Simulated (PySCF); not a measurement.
# What KT2 and B97-2 cost for C10H18O2

C10H18O2 (SMILES CC(=O)C(C)CCC(C)C(C)=O) has 30 atoms, and is taken here as neutral and with spin multiplicity 1. An NMR calculation at the B97-2/6-31G* level (204 basis functions) needed 42 s in PySCF, on 1 thread of an AMD EPYC 7B13 (Zen 3).

Neighbour distances: C–O 1.20 Å, C–C 1.51 to 1.53 Å, C–H 1.09 Å. NMR calculations, computed with PySCF 2.14.0 (with in-house routines). Settings: 6-31G* (204 functions); density fitting. Hardware for each run: 1 thread of an AMD EPYC 7B13 (Zen 3).

| Method | Mean C shielding (ppm) | Mean H shielding (ppm) | HOMO–LUMO gap (eV) | Wall time | Notes |
| --- | --- | --- | --- | --- | --- |
| KT2 | 130.7 | 30.71 | 4.22 | 78 s | also field gradients |
| B97-2 | 129.4 | 30.87 | 6.39 | 42 s |  |

No cost ratio is given, since the runs differ in settings.

Each time is the wall time of a single run on a host shared with other jobs, which makes it rough. Results belong to these settings; their convergence is not shown here.
